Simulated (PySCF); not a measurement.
# C6H9Si: results and run times by method

C6H9Si (SMILES [SiH3]C1C=C[CH+]C=C1) has 16 atoms, and is taken here with a charge of +1 and with spin multiplicity 1. An NMR calculation at the PBE0/pcSseg-1 level (171 basis functions) finished in 21 s in PySCF, on 1 thread of an Arm Neoverse V2. Every run below took under a minute.

Neighbour distances: Si–C 2.08 Å, C–C 1.39 to 1.43 Å, Si–H 1.48 Å, C–H 1.09 to 1.10 Å. NMR calculation, computed with PySCF 2.14.0 (with in-house routines). Settings: pcSseg-1 (171 functions); density fitting; continuum solvent, cyclohexane. PBE0 took 21 s on 1 thread of an Arm Neoverse V2. Result: mean C shielding 39.0 ppm, mean H shielding 24.13 ppm, HOMO–LUMO gap 5.46 eV.

Neighbour distances: Si–C 2.08 Å, C–C 1.39 to 1.43 Å, Si–H 1.48 Å, C–H 1.09 to 1.10 Å. NMR calculation, computed with PySCF 2.14.0 (with in-house routines). Settings: pcSseg-1 (171 functions); density fitting. B3LYP took 37 s on 1 thread of an Arm Neoverse N1. Result: mean C shielding 33.5 ppm, mean H shielding 24.39 ppm, HOMO–LUMO gap 5.07 eV.

Times are wall-clock times, each measured once on a host shared with other jobs, which makes it rough. Results belong to these settings; their convergence is not shown here.
